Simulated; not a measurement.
# The cost of calculations on C2H4FZn

C2H4FZn has 8 atoms, and is taken here as neutral and with spin multiplicity 2. A run at the r²SCAN-D4/def2-SVP level (93 basis functions) needed 2.9 s, on 2 threads of an Arm Neoverse V2. Every run below took under ten seconds.

Neighbour distances include: Zn–C 2.43 Å, C–F 1.35 Å, C–C 1.35 Å, Zn–H 1.64 Å. Single points, computed with an electronic-structure code. Settings: unrestricted. Each run used 2 threads of an Arm Neoverse V2.

| Method | Basis | Energy (hartree) | Wall time | Notes |
| --- | --- | --- | --- | --- |
| r²SCAN-D4 | def2-SVP (93 functions) | −1957.25459 | 2.9 s | no search from other starts |
| HF | STO-3G (37 functions) | −1932.53297 | 4.5 s |  |

No ratio is drawn from the two times, since the runs differ in settings. ⟨S²⟩ of the unrestricted determinant reaches 2.22, against 0.75 for a pure spin state.

The r²SCAN-D4/def2-SVP run was launched with `dft run input.yaml --threads 2 --pin off --max-ram 4350MiB --events-out events.jsonl --progress --plain --runs-dir runs`.

Each time is the wall time of a single run on a shared host, where other jobs can slow it. The program was a development build of December 2026, and later builds may differ in speed. Unless noted, its times include a search for a lower state from other starts. Results belong to these settings; their convergence is not shown here.
